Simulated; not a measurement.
# The cost of calculations on CHS2

CHS2 has 4 atoms, and is taken here with a charge of −1 and with spin multiplicity 1. A run at the CCSD(T)/def2-TZVPPD level (156 basis functions) needed 23 s, on 2 threads of an Intel Xeon Platinum 8259CL (Cascade Lake).

Neighbour distances: S–S 2.02 Å, C–S 1.60 Å, C–H 1.10 Å. Single points, computed with an electronic-structure code. Settings: def2-TZVPPD (156 functions). Hardware for each run: 2 threads of an Intel Xeon Platinum 8259CL (Cascade Lake).
- PBE-D4: 1.9 s; energy −834.73991 hartree
- r²SCAN-D4: 4.0 s; energy −835.04293 hartree
- B3LYP-D4: 3.7 s; energy −835.16035 hartree
- PBE0-D4: 3.5 s; energy −834.79262 hartree, HOMO–LUMO gap 4.34 eV
- ωB97M-V: 9.0 s; energy −835.05568 hartree
- CCSD(T) (11 frozen orbitals): 23 s; energy −834.08270 hartree, correlation energy −0.58104 hartree

At the same numerical settings on the same kind of machine, r²SCAN-D4 took about 2.1 times as long as PBE-D4, ωB97M-V about 4.7 times and CCSD(T) about 12 times.

The CCSD(T) run was launched with `dft run in.yaml --threads 2 --pin off --events-out ev --progress --plain --max-ram 4352MiB`.

Each time is the wall time of a single run on a shared host, where other jobs can slow it. The program was a development build of December 2026, and later builds may differ in speed. Unless noted, its times include a search for a lower state from other starts. The results hold for the settings shown, and need not be converged.
